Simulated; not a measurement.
# The cost of calculations on MgSi2

The system is a crystal of composition MgSi2. A run at the PBE0 level (3 atoms, 4×4×5 k mesh) took 79 s, on one NVIDIA H100 GPU and 2 threads of an AMD EPYC 7R13 (Zen 3). Every run below took under five minutes.

Cell: 3 atoms, space group Cmmm, edges of 4.596, 4.596 and 2.704 Å, angles of 90°, 90° and 122.3°, 16.09 Å³ per atom. Single points with forces and stress, computed with an electronic-structure code. Settings: no spin polarisation.
- PBE (plane waves to 420 eV with PAW; 7×7×10 mesh): 0.90 s on 2 threads of an Intel Xeon 6975P-C (Granite Rapids); no gap, pressure 0.3 GPa, largest force 0.040 eV/Å
- r²SCAN (plane waves to 500 eV with PAW; 7×7×10 mesh; also bands on a path): 17 s on 2 threads of an Intel Xeon at 2.5 GHz (Skylake/Cascade Lake); no gap, pressure −1.3 GPa, largest force 0.072 eV/Å
- PBE0 (plane waves to 420 eV with PAW; 4×4×5 mesh): 79 s on one NVIDIA H100 GPU and 2 threads of an AMD EPYC 7R13 (Zen 3); no gap, pressure −0.2 GPa, largest force 0.416 eV/Å

No ratio to PBE is drawn for r²SCAN or PBE0, since the runs differ in hardware and settings.

The r²SCAN run was launched with `dft run input.yaml --threads 2 --pin off --max-ram 5632MiB --backend cpu --events-out ev --progress --plain --runs-dir out`.

Each time is the wall time of a single run on a host shared with other jobs, which makes it rough. Other jobs may have used the GPU too. The program was a development build of December 2026, and later builds may differ in speed. The 4×4×5 mesh is coarse, and a denser one would cost more. The results hold for the settings shown, and need not be converged.
